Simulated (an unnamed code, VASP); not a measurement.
How long does PBE0 take for Al2O3?

The system is a periodic cell of composition Al2O3. A run at the PBE0 level (120 atoms, 1×1×1 shifted k mesh) finished in 49 s in the unnamed code, on one NVIDIA H100 GPU and 2 threads of an AMD EPYC 7R13 (Zen 3).

Cell: 120 atoms, space group R-3c, edges of 9.548, 9.548 and 13.014 Å, angles of 90°, 90° and 120°, 8.56 Å³ per atom. Single points with forces, populations and analysis of states, computed with the unnamed code. Settings: a 1×1×1 shifted k mesh; no spin polarisation; symmetry off.

Method  Basis        Gap (eV)  Largest force (eV/Å)  Wall time  Hardware
LDA     PAW, 420 eV  7.12      0.038                 3.8 s      1 × NVIDIA H100 + 2 threads, AMD EPYC 7R13 (Zen 3)
PBE     PAW, 420 eV  7.20      0.058                 8.2 s      1 × NVIDIA H100 + 2 threads, AMD EPYC 7R13 (Zen 3)
r²SCAN  PAW, 500 eV  8.11      0.040                 78 s       7 threads, Arm Neoverse V2
PBE0    PAW, 420 eV  9.88      0.018                 49 s       1 × NVIDIA H100 + 2 threads, AMD EPYC 7R13 (Zen 3)

No ratio to PBE is drawn for r²SCAN or PBE0, because of different hardware or settings or a GPU on a shared host. The gap is 2.68 eV wider with PBE0 than with PBE.

The cell is the same as above. Single points with forces and stress, computed with VASP 6.6.1. Settings: no spin polarisation.

Method  Basis                k mesh         Gap (eV)  Pressure (GPa)  Largest force (eV/Å)  Notes
PBEsol  PAW (Al, O), 520 eV  1×1×1          6.04      0.0             0.005
r²SCAN  PAW (Al, O), 770 eV  1×1×1 shifted  8.13      −2.4            0.033                 symmetry off; also fields on a grid
PBE0    PAW (Al, O), 520 eV  1×1×1 shifted  9.90      −2.7            0.021                 PRECFOCK = Fast; symmetry off

The starting cell is the same as above. Relaxation of the atoms, computed with the unnamed code. Further output: populations and analysis of states. Settings: plane waves to 420 eV with PAW; a 1×1×1 shifted k mesh; no spin polarisation; symmetry off. HSE06 took 40 s on one NVIDIA GB300 GPU and 8 threads of an Arm Neoverse V2. Result: gap 9.12 eV.

The PBE0 (unnamed code) run was launched with:
    dft run in.yaml --threads 2 --pin off --max-ram 20900MiB --runs-dir r --events-out ev --progress --plain --backend cuda --devices 0, --max-vram 18GiB

Times are wall-clock times, each measured once on a shared host, where other jobs can slow it. Other jobs may have used the GPU too. The times of the unnamed code are those of a development build of December 2026. Gaps are read on the k mesh, which can miss the band edges. The 1×1×1 mesh is coarse, and a denser one would cost more. Results belong to these settings; their convergence is not shown here.
